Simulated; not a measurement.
# Timings for CuSi15C15: PBE, HSE06 and more

The system is a supercell of composition CuSi15C15 with a charge of −1 per cell. A run at the HSE06 level (31 atoms, 1×1×1 shifted k mesh) finished in 16 s, on 8 threads of an Arm Neoverse V2, building on an earlier run. Every run below took under a minute.

Cell: 31 atoms, edges of 6.188, 6.188 and 10.129 Å, angles of 90°, 90° and 120°, 10.83 Å³ per atom. Single points with forces, run with an electronic-structure code. Settings: a 1×1×1 shifted k mesh; no spin polarisation. Each one ran with 8 threads of an Arm Neoverse V2.
- PBE (plane waves to 550 eV with PAW (an earlier set)): 2.6 s; gap 1.27 eV, largest force 0.017 eV/Å
- r²SCAN (plane waves to 500 eV with PAW (an earlier set)): 3.3 s; gap 1.48 eV, largest force 0.192 eV/Å
- HSE06 (plane waves to 420 eV with PAW (an earlier set); started from an earlier run; also populations and analysis of states): 16 s; largest force 0.479 eV/Å

No ratio to PBE is drawn for r²SCAN or HSE06, since the runs differ in settings. At one k point in this cell, the results of HSE06 may be off.

The HSE06 run was launched with `dft run input.yaml --threads 8 --pin off --max-ram 18841MiB --backend cpu --events-out ev --progress --plain --runs-dir out`.

Times are wall-clock times, each measured once on a shared host, where other jobs can slow it. The program was a development build of December 2026, and later builds may differ in speed. Gaps lie between the cell's highest filled and lowest empty level on the k mesh. The 1×1×1 mesh is coarse, and a denser one would cost more. Results belong to these settings; their convergence is not shown here.
